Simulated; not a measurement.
# What HF and r²SCAN cost for GeSiHOF2

GeSiHOF2 (SMILES [F][Ge][F].[O][SiH]) has 6 atoms, and is taken here as neutral and with spin multiplicity 2. A run at the r²SCAN-D4/def2-SVP level (97 basis functions) took 1.4 s, on 2 threads of an Intel Xeon 6975P-C (Granite Rapids). Every run below took under ten seconds.

Neighbour distances: Ge–F 1.84 to 1.88 Å, Si–O 1.52 Å, Si–H 1.47 Å. No bond of normal length joins GeF2 and SiHO, which come within 2.38 Å. Single points, computed with an electronic-structure code. Settings: unrestricted. Hardware for each run: 2 threads of an Intel Xeon 6975P-C (Granite Rapids).
- r²SCAN-D4 (def2-SVP, 97 functions; no search from other starts): 1.4 s; energy −2641.32192 hartree
- HF (STO-3G, 43 functions): 1.0 s; energy −2607.73290 hartree

No cost ratio is given, since the runs differ in settings.

The r²SCAN-D4/def2-SVP run was launched with `dft run input.yaml --threads 2 --pin off --max-ram 4350MiB --events-out events.jsonl --progress --plain --runs-dir runs`.

Each time is the wall time of a single run on a shared host, where other jobs can slow it. The program was a development build of December 2026, and later builds may differ in speed. Unless noted, its times include a search for a lower state from other starts. Results belong to these settings; their convergence is not shown here.
